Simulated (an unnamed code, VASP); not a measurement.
# NaNbCl6: PBEsol and r²SCAN

The system is a crystal of composition NaNbCl6. A relaxation of cell and atoms at the r²SCAN+rVV10 level (8 atoms, 4×4×4 k mesh) took 70 s in the unnamed code, on 4 threads of an Arm Neoverse V1.

Starting cell: 8 atoms, space group R-3m, edges of 7.260 Å, angles of 110.2°, 35.80 Å³ per atom. Relaxation of cell and atoms, computed with the unnamed code. Settings: plane waves to 500 eV with PAW; a 4×4×4 k mesh; no spin polarisation. r²SCAN+rVV10 took 70 s on 4 threads of an Arm Neoverse V1. Result: relaxed volume 32.20 Å³/atom, gap 2.53 eV.

The cell is the same as at the start above. Single point with forces and stress, run with VASP 6.6.1. Settings: plane waves to 500 eV with PAW (Cl, Na_pv, Nb_sv); a 4×4×4 k mesh; no spin polarisation; PBEsol. Result: gap 2.30 eV, pressure −0.1 GPa, largest force 0.017 eV/Å.

The r²SCAN+rVV10 run was launched with `dft run input.yaml --threads 4 --pin off --max-ram 4608MiB --backend cpu --events-out ev --progress --plain --runs-dir out`.

Times are wall-clock times, each measured once on a shared host, where other jobs can slow it. The unnamed code was a development build of December 2026, and later builds may differ in speed. Gaps are read on the k mesh, which can miss the band edges. The results hold for the settings shown, and need not be converged.
